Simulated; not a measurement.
# Timings for Si2N2H6F2: PBE, CCSD(T) and more

Si2N2H6F2 (SMILES N[SiH](F)[SiH](N)F) has 12 atoms, and is taken here as neutral and with spin multiplicity 1. A run at the CCSD(T)/def2-TZVPP level (292 basis functions) took 8.0 s, on one NVIDIA H100 GPU and 2 threads of an AMD EPYC 7R13 (Zen 3). Every run below took under ten seconds.

Neighbour distances include: Si–Si 2.34 Å, Si–F 1.61 to 1.62 Å, Si–N 1.70 Å, Si–H 1.48 Å. Single points, run with an electronic-structure code. Each run used one NVIDIA H100 GPU and 2 threads of an AMD EPYC 7R13 (Zen 3).

| Method | Basis | Energy (hartree) | Correlation energy (hartree) | HOMO–LUMO gap (eV) | Dipole (D) | Wall time | Notes |
| --- | --- | --- | --- | --- | --- | --- | --- |
| PBE-D4 | def2-TZVPP (292 functions) | −891.53073 | – | 5.52 | 2.92 | 2.6 s | also forces |
| r²SCAN-D4 | def2-TZVPP (292 functions) | −891.95845 | – | 6.16 | 2.92 | 3.1 s | also forces |
| PBE0-D4 | def2-TZVPP (292 functions) | −891.59467 | – | 7.71 | – | 2.2 s |  |
| ωB97M-V | def2-TZVPP (292 functions) | −892.01794 | – | 11.50 | 2.89 | 4.8 s | also forces |
| ωB97X-V | def2-TZVPP (292 functions) | −891.95693 | – | 12.07 | – | 3.7 s |  |
| B2PLYP | def2-TZVPP (292 functions) | −891.72206 | – | – | – | 3.1 s | 14 frozen orbitals |
| MP2 | def2-QZVPP (548 functions) | −890.80755 | −1.26377 | – | – | 3.9 s | 14 frozen orbitals |
| CCSD(T) | def2-TZVPP (292 functions) | −890.75075 | −1.24103 | – | – | 8.0 s | 14 frozen orbitals |

No ratio to PBE-D4/def2-TZVPP is drawn for the higher levels, because of different settings or a GPU on a shared host.

The CCSD(T)/def2-TZVPP run was launched with `dft run in.yaml --threads 2 --pin off --events-out ev --progress --plain --max-ram 20480MiB --backend cuda --devices 0, --max-vram 18GiB`.

Each time is the wall time of a single run on a shared host, where other jobs can slow it. Other jobs may have used the GPU too. The program was a development build of December 2026, and later builds may differ in speed. Unless noted, its times include a search for a lower state from other starts. The results hold for the settings shown, and need not be converged.
